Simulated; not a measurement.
# SnSi63C64: results and run times by method

The system is a supercell of composition SnSi63C64 with a charge of +1 per cell. A run at the HSE06 level (128 atoms, 1×1×1 shifted k mesh) finished in 85 s, on one NVIDIA H100 GPU and 4 threads of an AMD EPYC 7R13 (Zen 3), building on an earlier run. Every run below took under five minutes.

Cell: 128 atoms, edges of 12.388 Å, angles of 60°, 10.50 Å³ per atom. Single points with forces, computed with an electronic-structure code. Settings: spin-polarised; total moment held. Each run used one NVIDIA H100 GPU and 4 threads of an AMD EPYC 7R13 (Zen 3).

| Method | Basis | k mesh | Gap (eV) | Largest force (eV/Å) | Net moment (μB) | Wall time | Notes |
| --- | --- | --- | --- | --- | --- | --- | --- |
| PBE | PAW (an earlier set), 420 eV | 2×2×2 shifted | none | 0.139 | 1.00 | 36 s | started from an earlier run; also populations, field gradients and analysis of states |
| r²SCAN | PAW (an earlier set), 500 eV | 2×2×2 shifted | none | 0.209 | 1.00 | 22 s |  |
| HSE06 | PAW (an earlier set), 420 eV | 1×1×1 shifted | – | 0.204 | – | 85 s | started from an earlier run; also populations, field gradients and analysis of states |

No ratio to PBE is drawn for r²SCAN or HSE06, since the runs differ in settings. At one k point in this cell, the results of HSE06 may be off.

Each time is the wall time of a single run on a host shared with other jobs, which makes it rough. Other jobs may have used the GPU too. The times of the program are those of a development build of December 2026. With spin, its times can include a search for a lower state. The results hold for the settings shown, and need not be converged.
